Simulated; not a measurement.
C4H3N: results and run times by method

C4H3N has 8 atoms, and is taken here as neutral and with spin multiplicity 1. A run at the CCSD(T)/def2-TZVPP level (197 basis functions) finished in 92 s, on 2 threads of an Intel Xeon Platinum 8259CL (Cascade Lake). Every run below took under five minutes.

Neighbour distances: C–N 1.44 Å, C–C 1.25 to 1.32 Å, N–H 1.02 to 1.03 Å. Single points, computed with an electronic-structure code. Settings: def2-TZVPP (197 functions). Each run used 2 threads of an Intel Xeon Platinum 8259CL (Cascade Lake).

Method     Energy (hartree)  Correlation energy (hartree)  HOMO–LUMO gap (eV)  Wall time  Notes
PBE-D4     −208.54401        –                             –                   3.1 s
r²SCAN-D4  −208.67306        –                             –                   4.3 s
B3LYP-D4   −208.80934        –                             –                   3.8 s
PBE0-D4    −208.54006        –                             3.97                2.8 s
ωB97M-V    −208.71145        –                             –                   14 s
CCSD(T)    −208.34142        −0.87149                      –                   92 s       5 frozen orbitals

On like hardware and at like settings, r²SCAN-D4 took about 1.4 times as long as PBE-D4, ωB97M-V about 4.4 times and CCSD(T) about 30 times.

The CCSD(T) run was launched with:
    dft run in.yaml --threads 2 --pin off --events-out ev --progress --plain --max-ram 4352MiB

Times are wall-clock times, each measured once on a host shared with other jobs, which makes it rough. The times of the program are those of a development build of December 2026. Unless noted, its times include a search for a lower state from other starts. Results belong to these settings; their convergence is not shown here.
